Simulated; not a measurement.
# Mg16O15: results and run times by method

The system is a supercell of composition Mg16O15. A run at the HSE06 level (31 atoms, 1×1×1 shifted k mesh) finished in 6.0 s, on one NVIDIA H100 GPU and 2 threads of an AMD EPYC 7R13 (Zen 3), building on an earlier run. Every run below took under ten seconds.

Cell: 31 atoms, edges of 7.367 Å, angles of 109.5°, 9.93 Å³ per atom. Single points with forces, computed with an electronic-structure code. Settings: a 1×1×1 shifted k mesh; no spin polarisation. Hardware for each run: one NVIDIA H100 GPU and 2 threads of an AMD EPYC 7R13 (Zen 3).
- PBE (plane waves to 550 eV with PAW): 1.9 s; gap 3.72 eV, largest force 0.026 eV/Å
- r²SCAN (plane waves to 500 eV with PAW): 3.1 s; gap 4.24 eV, largest force 0.137 eV/Å
- HSE06 (plane waves to 420 eV with PAW; started from an earlier run; also populations and analysis of states): 6.0 s; gap 4.79 eV, largest force 0.160 eV/Å

No ratio to PBE is drawn for r²SCAN or HSE06, since the runs differ in settings.

Each time is the wall time of a single run on a shared host, where other jobs can slow it. Other jobs may have used the GPU too. The times of the program are those of a development build of December 2026. Gaps lie between the cell's highest filled and lowest empty level on the k mesh. The 1×1×1 mesh is coarse, and a denser one would cost more. Results belong to these settings; their convergence is not shown here.
